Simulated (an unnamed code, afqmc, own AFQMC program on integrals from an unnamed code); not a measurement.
AlBH at 18 levels of theory: results, times and hardware

AlBH has 3 atoms, and is taken here as neutral and with spin multiplicity 4, which need not be its ground state. A run at the CCSDT(Q)/cc-pVTZ level (78 basis functions) took 1.9 min in the unnamed code, on 1 thread of an Arm Neoverse V1.

Neighbour distances: Al–B 2.08 Å, Al–H 1.60 Å. Single points, computed with the unnamed code.

Method               Basis                       Energy (hartree)  Correlation energy (hartree)  Dipole (D)  Wall time  Hardware                                              Notes
LDA                  cc-pVTZ (78 functions)      −266.32897        –                             –           0.75 s     1 thread, Arm Neoverse V1                             unrestricted
PBE                  cc-pVTZ (78 functions)      −267.50570        –                             –           1.4 s      1 thread, Arm Neoverse V1                             unrestricted
B97M-V               cc-pVTZ (78 functions)      −267.64212        –                             –           6.0 s      1 thread, Arm Neoverse V1                             unrestricted
r²SCAN               cc-pVTZ (78 functions)      −267.64709        –                             1.33        4.5 s      1 thread, Arm Neoverse V1                             unrestricted; also forces
HF                   cc-pVTZ (78 functions)      −267.03559        –                             –           1.6 s      1 thread, Arm Neoverse V1                             unrestricted
B3LYP                cc-pVTZ (78 functions)      −267.70677        –                             –           2.0 s      1 thread, Arm Neoverse V1                             unrestricted
PBE0                 cc-pVTZ (78 functions)      −267.53300        –                             1.38        2.3 s      1 thread, Arm Neoverse V1                             unrestricted; also forces
ωB97M-V              cc-pVTZ (78 functions)      −267.64296        –                             1.61        9.0 s      1 thread, Arm Neoverse V1                             unrestricted; also forces
B2PLYP               cc-pVTZ (78 functions)      −267.53375        –                             –           3.8 s      1 thread, Arm Neoverse V1                             6 frozen orbitals; unrestricted
MP2                  STO-3G (15 functions)       −263.74267        −0.03290                      –           0.09 s     1 thread, AMD EPYC 7B13 (Zen 3)                       6 frozen orbitals; unrestricted; no search from other starts
RPA@PBE              cc-pVTZ (78 functions)      −267.28312        −0.27576                      –           3.1 s      1 thread, Arm Neoverse V1                             6 frozen orbitals; unrestricted
FIC-NEVPT4(SD)(5,7)  STO-3G (15 functions)       −263.76958        –                             –           0.90 s     1 thread, Arm Neoverse V1                             frozen core; restricted open-shell
CCSD(T)              cc-pVTZ (78 functions)      −267.17496        −0.13936                      –           17 s       1 thread, Arm Neoverse V1                             6 frozen orbitals; unrestricted; also forces
CCSD(T)              def2-QZVPP (157 functions)  −267.18534        −0.14497                      –           21 s       4 threads, Intel Xeon Platinum 8259CL (Cascade Lake)  6 frozen orbitals; unrestricted
CCSDT                def2-mTZVP (44 functions)   −267.13014        −0.10873                      –           8.5 s      1 thread, Arm Neoverse V1                             6 frozen orbitals; restricted open-shell
CCSDT(Q)             cc-pVTZ (78 functions)      −267.17741        −0.14182                      –           1.9 min    1 thread, Arm Neoverse V1                             6 frozen orbitals; unrestricted
CCSDTQ               cc-pVDZ (37 functions)      −267.14617        −0.12265                      –           21 s       1 × NVIDIA H100 + 2 threads, AMD EPYC 7R13 (Zen 3)    6 frozen orbitals; unrestricted
full CI              6-31G (24 functions)        −267.06338        –                             –           6.5 s      1 thread, Arm Neoverse V1                             6 frozen orbitals; restricted open-shell

No ratio to PBE/cc-pVTZ is drawn for the higher levels, because of different hardware or settings or searches for a lower state. CCSDT(Q)/cc-pVTZ lies 2.45 millihartree below CCSD(T)/cc-pVTZ. The T1 diagnostic reaches 0.080, so coupled cluster is less dependable here than usual.

Another geometry was used too. Neighbour distances: Al–B 1.94 Å, Al–H 1.58 Å. The geometry need not be a minimum. Single points, computed with afqmc (an in-house AFQMC program). Settings: 6-31G (24 functions); unrestricted; 7 correlated electrons; integrals made beforehand.

Method    Energy (hartree)  Hardware                                            Notes
AFQMC/HF  −267.06819        1 thread, Arm Neoverse V2                           phaseless, with the HF trial state; statistical error 0.78 millihartree
AFQMC/HF  −267.06873        1 × NVIDIA H100 + 2 threads, AMD EPYC 7R13 (Zen 3)  phaseless, with the HF trial state; statistical error 0.80 millihartree

The CCSDT(Q)/cc-pVTZ run was launched with:
    dft run in.yaml --threads 1 --pin off --events-out ev --progress --plain --max-ram 2393MiB

Each time is the wall time of a single run on a host shared with other jobs, which makes it rough. Other jobs may have used the GPU too. The unnamed code was a development build of December 2026, and later builds may differ in speed. Unless noted, its times include a search for a lower state from other starts. The results hold for the settings shown, and need not be converged.
